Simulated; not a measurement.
# The cost of calculations on KSiNH3F

KSiNH3F has 7 atoms, and is taken here as neutral and with spin multiplicity 1. A run at the r²SCAN-D4/def2-SVP level (85 basis functions) needed 3.3 s, on 2 threads of an Intel Xeon at 2.5 GHz (Skylake/Cascade Lake). Every run below took under ten seconds.

Neighbour distances include: K–Si 3.08 Å, K–F 2.18 Å, Si–F 1.75 Å, Si–N 1.62 Å. Single points, run with an electronic-structure code. Each run used 2 threads of an Intel Xeon at 2.5 GHz (Skylake/Cascade Lake).

| Method | Basis | Energy (hartree) | Wall time | Notes |
| --- | --- | --- | --- | --- |
| r²SCAN-D4 | def2-SVP (85 functions) | −1045.44113 | 3.3 s | no search from other starts |
| HF | STO-3G (35 functions) | −1032.11633 | 0.60 s |  |

No ratio is drawn from the two times, since the runs differ in settings.

The r²SCAN-D4/def2-SVP run was launched with `dft run input.yaml --threads 2 --pin off --max-ram 4350MiB --events-out events.jsonl --progress --plain --runs-dir runs`.

Each time is the wall time of a single run on a shared host, where other jobs can slow it. The program was a development build of December 2026, and later builds may differ in speed. Unless noted, its times include a search for a lower state from other starts. The results hold for the settings shown, and need not be converged.
